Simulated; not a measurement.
Timings for Sr8Ti8GeO23: PBEsol and HSE06

The system is a supercell of composition Sr8Ti8GeO23. A run at the HSE06 level (40 atoms, 1×1×1 shifted k mesh) needed 96 s, on 7 threads of an Arm Neoverse V2. Every run below took under five minutes.

Starting cell: 40 atoms, edges of 7.783 Å, angles of 90°, 11.79 Å³ per atom. Relaxation of the atoms, computed with an electronic-structure code. Further output: populations. Settings: plane waves to 420 eV with PAW; a 1×1×1 shifted k mesh; no spin polarisation; symmetry off. PBEsol took 52 s on 7 threads of an Arm Neoverse V2. Result: gap 0.39 eV.

Cell: 40 atoms, edges of 7.783 Å, angles of 90°, 11.79 Å³ per atom. Its atoms' positions may differ from those above. Single point with forces, populations and analysis of states, computed with an electronic-structure code. Settings: plane waves to 420 eV with PAW; a 1×1×1 shifted k mesh; no spin polarisation; symmetry off. HSE06 took 96 s on 7 threads of an Arm Neoverse V2. Result: gap 1.06 eV, largest force 0.456 eV/Å.

The HSE06 run was launched with:
    dft run in.yaml --threads 7 --pin off --max-ram 13300MiB --runs-dir r --events-out ev --progress --plain

Each time is the wall time of a single run on a shared host, where other jobs can slow it. The times of the program are those of a development build of December 2026. Gaps lie between the cell's highest filled and lowest empty level on the k mesh. The 1×1×1 mesh is coarse, and a denser one would cost more. Results belong to these settings; their convergence is not shown here.
